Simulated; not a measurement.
# The cost of calculations on Be3Se2S

The system is a crystal of composition Be3Se2S. A run at the r²SCAN level (6 atoms, 10×10×10 k mesh) needed 28 s, on 1 thread of an Intel Xeon 6975P-C (Granite Rapids).

Cell: 6 atoms, space group I-4m2, edges of 8.024 Å, angles of 154.1°, 154.1° and 36.9°, 16.36 Å³ per atom. Single points with forces and stress, run with an electronic-structure code. Settings: a 10×10×10 k mesh; no spin polarisation. Hardware for each run: 1 thread of an Intel Xeon 6975P-C (Granite Rapids).

| Method | Basis | Gap (eV) | Pressure (GPa) | Largest force (eV/Å) | Wall time | Notes |
| --- | --- | --- | --- | --- | --- | --- |
| PBE | PAW, 420 eV | 2.72 | 0.0 | 0.001 | 1.8 min | also bands on a path, DOS, Bader charges, populations and fields on a grid |
| r²SCAN | PAW, 500 eV | 3.18 | −0.6 | 0.035 | 28 s |  |

No cost ratio is given, since the runs differ in settings.

The r²SCAN run was launched with `dft run input.yaml --threads 1 --pin off --max-ram 2560MiB --backend cpu --events-out ev --progress --plain --runs-dir out`.

Times are wall-clock times, each measured once on a host shared with other jobs, which makes it rough. The program was a development build of December 2026, and later builds may differ in speed. Gaps are read on the k mesh, which can miss the band edges. Results belong to these settings; their convergence is not shown here.
